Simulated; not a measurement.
# Timings for CHFGaZn: HF and r²SCAN

CHFGaZn has 5 atoms, and is taken here as neutral and with spin multiplicity 2. A run at the r²SCAN-D4/def2-SVP level (96 basis functions) took 3.9 s, on 2 threads of an Arm Neoverse V2. Every run below took under a minute.

Neighbour distances include: Ga–F 2.23 Å, Ga–C 2.13 Å, Zn–C 2.21 Å, C–F 1.61 Å. Single points, computed with an electronic-structure code. Settings: unrestricted. Each one ran with 2 threads of an Arm Neoverse V2.

| Method | Basis | Energy (hartree) | Wall time | Notes |
| --- | --- | --- | --- | --- |
| r²SCAN-D4 | def2-SVP (96 functions) | −3841.99511 | 3.9 s | no search from other starts |
| HF | STO-3G (47 functions) | −3794.36716 | 17 s |  |

No ratio is drawn from the two times, since the runs differ in settings. ⟨S²⟩ of the unrestricted determinant reaches 2.79, against 0.75 for a pure spin state.

The r²SCAN-D4/def2-SVP run was launched with `dft run input.yaml --threads 2 --pin off --max-ram 4350MiB --events-out events.jsonl --progress --plain --runs-dir runs`.

Times are wall-clock times, each measured once on a shared host, where other jobs can slow it. The program was a development build of December 2026, and later builds may differ in speed. Unless noted, its times include a search for a lower state from other starts. The results hold for the settings shown, and need not be converged.
